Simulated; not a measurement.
# The cost of calculations on C5H4BF3S

C5H4BF3S (SMILES Bc1cc(C(F)(F)F)cs1) has 14 atoms, and is taken here as neutral and with spin multiplicity 1. A run at the CCSD(T)/def2-SVP level (164 basis functions) took 3.8 min, on 2 threads of an Arm Neoverse V1. Every run below took under five minutes.

Neighbour distances include: C–S 1.71 to 1.75 Å, C–F 1.34 to 1.35 Å, C–C 1.38 to 1.50 Å, B–C 1.52 Å. Single points, computed with an electronic-structure code. Each one ran with 2 threads of an Arm Neoverse V1.
- MP2 (def2-TZVPP, 377 functions; 14 frozen orbitals): 43 s; energy −914.20994 hartree, correlation energy −1.79503 hartree
- CCSD(T) (def2-SVP, 164 functions; 14 frozen orbitals): 3.8 min; energy −913.16507 hartree, correlation energy −1.50324 hartree

No cost ratio is given, since the runs differ in settings.

Another geometry was used too. Neighbour distances include: C–S 1.70 to 1.75 Å, C–F 1.34 to 1.35 Å, C–C 1.37 to 1.49 Å, B–C 1.53 Å. Single point, run with an electronic-structure code. Settings: def2-SVP (164 functions); no search from other starts. r²SCAN-D4 took 6.3 s on 2 threads of an Arm Neoverse V1. Result: energy −914.71302 hartree, HOMO–LUMO gap 4.06 eV.

The CCSD(T)/def2-SVP run was launched with `dft run input.yaml --threads 2 --pin off --max-ram 5220MiB --events-out events.jsonl --progress --plain --runs-dir runs`.

Each time is the wall time of a single run on a shared host, where other jobs can slow it. The times of the program are those of a development build of December 2026. Unless noted, its times include a search for a lower state from other starts. Results belong to these settings; their convergence is not shown here.
